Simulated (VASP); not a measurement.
# How long does HSE06 take for P46?

The system is a slab of composition P46. A run at the HSE06 level (46 atoms, 1×1×1 k mesh) needed 13 min in VASP, on one NVIDIA H100 GPU and 4 MPI ranks on an AMD EPYC 7R13 (Zen 3).

Cell: 46 atoms, edges of 13.141, 13.298 and 18.000 Å, angles of 90°. Single points with forces and stress, run with VASP 6.6.1. Settings: plane waves to 400 eV with PAW (P); a 1×1×1 k mesh; no spin polarisation.
- PBEsol: 11 min with 1 MPI rank on an AMD EPYC (Zen 5); gap 1.09 eV, largest force 0.037 eV/Å
- HSE06 (PRECFOCK = Fast): 13 min on one NVIDIA H100 GPU and 4 MPI ranks on an AMD EPYC 7R13 (Zen 3); gap 1.85 eV, largest force 0.399 eV/Å

No ratio is drawn from the two times, since the runs differ in hardware and settings. From PBEsol to HSE06 the gap goes from 1.09 to 1.85 eV. The time of HSE06 includes a first step with PBE, which took 2.1 min. A busy host probably lengthened the run of HSE06.

Each step of the HSE06 run was launched with `mpirun -np 4 vasp_gam > vasp.out`.

Times are wall-clock times, each measured once on a shared host, where other jobs can slow it. Other jobs may have used the GPU too. Gaps lie between the cell's highest filled and lowest empty level on the k mesh. The results hold for the settings shown, and need not be converged.
